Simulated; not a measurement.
# MgHSF: results and run times by method

MgHSF has 4 atoms, and is taken here with a charge of +1 and with spin multiplicity 2. A run at the CCSD(T)/def2-TZVPP level (119 basis functions) finished in 10 s, on 4 threads of an Arm Neoverse V2. Every run below took under a minute.

Neighbour distances: Mg–S 2.28 Å, Mg–F 1.75 Å, S–H 1.35 Å. Single points, computed with an electronic-structure code. Settings: unrestricted. Each one ran with 4 threads of an Arm Neoverse V2.

| Method | Basis | Energy (hartree) | Correlation energy (hartree) | Wall time | Notes |
| --- | --- | --- | --- | --- | --- |
| PBE-D4 | def2-TZVPP (119 functions) | −698.13267 | – | 6.0 s |  |
| r²SCAN-D4 | def2-TZVPP (119 functions) | −698.42782 | – | 12 s |  |
| B3LYP-D4 | def2-TZVPP (119 functions) | −698.56222 | – | 4.2 s |  |
| PBE0-D4 | def2-TZVPP (119 functions) | −698.17973 | – | 3.7 s |  |
| ωB97M-V | def2-TZVPP (119 functions) | −698.46120 | – | 5.0 s |  |
| B2PLYP | def2-TZVPP (119 functions) | −698.28017 | – | 2.3 s | 7 frozen orbitals |
| MP2 | def2-QZVPP (220 functions) | −697.70527 | −0.66614 | 8.0 s | 7 frozen orbitals |
| CCSD(T) | def2-TZVPP (119 functions) | −697.64279 | −0.63135 | 10 s | 7 frozen orbitals |

No ratio to PBE-D4/def2-TZVPP is drawn for the higher levels, because of different settings or searches for a lower state.

The CCSD(T)/def2-TZVPP run was launched with `dft run in.yaml --threads 4 --pin off --events-out ev --progress --plain --max-ram 10444MiB`.

Times are wall-clock times, each measured once on a shared host, where other jobs can slow it. The times of the program are those of a development build of December 2026. Unless noted, its times include a search for a lower state from other starts. Results belong to these settings; their convergence is not shown here.
